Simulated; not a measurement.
# What PBE0 and MP2 cost for C2F2O

C2F2O (SMILES [O]C(F)=[C+]F) has 5 atoms, and is taken here with a charge of +1 and with spin multiplicity 2. A run at the MP2/def2-TZVPP level (155 basis functions) finished in 25 s, on 1 thread of an Intel Xeon at 2.5 GHz (Skylake/Cascade Lake).

Neighbour distances: C–F 1.21 to 1.27 Å, C–O 1.18 Å, C–C 1.53 Å. Single points, computed with an electronic-structure code. Settings: unrestricted. Each run used 1 thread of an Intel Xeon at 2.5 GHz (Skylake/Cascade Lake).

| Method | Basis | Energy (hartree) | Correlation energy (hartree) | Wall time | Notes |
| --- | --- | --- | --- | --- | --- |
| PBE0 | def2-TZVPD (194 functions) | −350.40958 | – | 20 s | also forces |
| MP2 | def2-TZVPP (155 functions) | −350.12248 | −0.96726 | 25 s | 5 frozen orbitals |
| CCSD(T) | def2-SVP (70 functions) | −349.51529 | −0.79950 | 32 s | 5 frozen orbitals |

No ratio to PBE0/def2-TZVPD is drawn for MP2/def2-TZVPP or CCSD(T)/def2-SVP, since the runs differ in settings.

The MP2/def2-TZVPP run was launched with `dft run input.yaml --threads 1 --pin off --max-ram 2610MiB --events-out events.jsonl --progress --plain --runs-dir runs`.

Each time is the wall time of a single run on a shared host, where other jobs can slow it. The program was a development build of December 2026, and later builds may differ in speed. Unless noted, its times include a search for a lower state from other starts. Results belong to these settings; their convergence is not shown here.
